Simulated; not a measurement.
# C2H3NO2 at 12 levels of theory: results, times and hardware

C2H3NO2 (SMILES NC(=O)C=O) has 8 atoms, and is taken here as neutral and with spin multiplicity 1. A run at the CCSD(T)/def2-TZVPP level (197 basis functions) finished in 98 s, on 2 threads of an Arm Neoverse V1. Every run below took under five minutes.

Neighbour distances include: C–O 1.20 to 1.21 Å, C–N 1.34 Å, C–C 1.53 Å, N–H 1.00 to 1.01 Å. Single points, run with an electronic-structure code. Hardware for each run: 2 threads of an Arm Neoverse V1.

| Method | Basis | Energy (hartree) | Correlation energy (hartree) | HOMO–LUMO gap (eV) | Dipole (D) | Wall time | Notes |
| --- | --- | --- | --- | --- | --- | --- | --- |
| BLYP-D4 | def2-TZVPP (197 functions) | −283.29323 | – | 2.63 | – | 2.3 s |  |
| revPBE-D4 | def2-TZVPP (197 functions) | −283.27650 | – | 2.59 | – | 2.3 s |  |
| B97M-V | def2-TZVPP (197 functions) | −283.28343 | – | 3.30 | – | 10 s |  |
| r²SCAN-D4 | def2-TZVPP (197 functions) | −283.19194 | – | 3.01 | 2.21 | 5.5 s | also forces |
| HF | pcseg-2 (192 functions) | −281.76383 | – | – | 2.00 | 20 s | also forces |
| HSE06-D4 | def2-TZVPP (197 functions) | −283.01355 | – | 4.47 | – | 3.4 s |  |
| PBE0-D4 | def2-TZVPP (197 functions) | −283.02724 | – | 5.27 | – | 3.1 s |  |
| r²SCANh-D4 | def2-TZVPP (197 functions) | −283.17290 | – | 4.03 | – | 5.0 s |  |
| B2PLYP | def2-TZVPP (197 functions) | −283.13608 | – | – | – | 6.5 s | 5 frozen orbitals |
| MP2 | aug-cc-pVTZ (299 functions) | −282.76714 | −0.99506 | – | – | 45 s | 5 frozen orbitals |
| RPA@PBE | def2-TZVPP (197 functions) | −283.21833 | −1.49788 | – | – | 6.5 s | 5 frozen orbitals |
| CCSD(T) | def2-TZVPP (197 functions) | −282.80667 | −1.02647 | – | – | 98 s | 5 frozen orbitals |

At the same numerical settings on the same kind of machine, B2PLYP/def2-TZVPP took about 2.9 times as long as BLYP-D4/def2-TZVPP, RPA@PBE/def2-TZVPP about 2.9 times and CCSD(T)/def2-TZVPP about 43 times. No ratio to BLYP-D4/def2-TZVPP is drawn for r²SCAN-D4/def2-TZVPP or MP2/aug-cc-pVTZ, since the runs differ in settings.

The CCSD(T)/def2-TZVPP run was launched with `dft run in.yaml --threads 2 --pin off --events-out ev --progress --plain --max-ram 4352MiB`.

Times are wall-clock times, each measured once on a shared host, where other jobs can slow it. The times of the program are those of a development build of December 2026. Unless noted, its times include a search for a lower state from other starts. Results belong to these settings; their convergence is not shown here.
